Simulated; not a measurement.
# CH4LiNS: results and run times by method

CH4LiNS has 8 atoms, and is taken here as neutral and with spin multiplicity 1. A run at the CCSD(T)/def2-TZVPP level (179 basis functions) needed 35 s, on 2 threads of an Arm Neoverse V2. Every run below took under a minute.

Neighbour distances include: C–S 1.81 Å, Li–S 2.18 Å, C–N 1.49 Å, Li–N 1.97 Å. Single points, run with an electronic-structure code. Settings: def2-TZVPP (179 functions). Hardware for each run: 2 threads of an Arm Neoverse V2.

| Method | Energy (hartree) | Correlation energy (hartree) | HOMO–LUMO gap (eV) | Wall time | Notes |
| --- | --- | --- | --- | --- | --- |
| PBE-D4 | −500.76528 | – | – | 1.9 s |  |
| r²SCAN-D4 | −500.98865 | – | – | 3.8 s |  |
| B3LYP-D4 | −501.11390 | – | – | 2.6 s |  |
| PBE0-D4 | −500.81072 | – | 4.41 | 2.5 s |  |
| ωB97M-V | −501.00347 | – | – | 8.5 s |  |
| CCSD(T) | −500.39306 | −0.67201 | – | 35 s | 7 frozen orbitals |

On like hardware and at like settings, r²SCAN-D4 took about 1.9 times as long as PBE-D4, ωB97M-V about 4.4 times and CCSD(T) about 18 times.

The CCSD(T) run was launched with `dft run in.yaml --threads 2 --pin off --events-out ev --progress --plain --max-ram 4352MiB`.

Times are wall-clock times, each measured once on a shared host, where other jobs can slow it. The times of the program are those of a development build of December 2026. Unless noted, its times include a search for a lower state from other starts. Results belong to these settings; their convergence is not shown here.
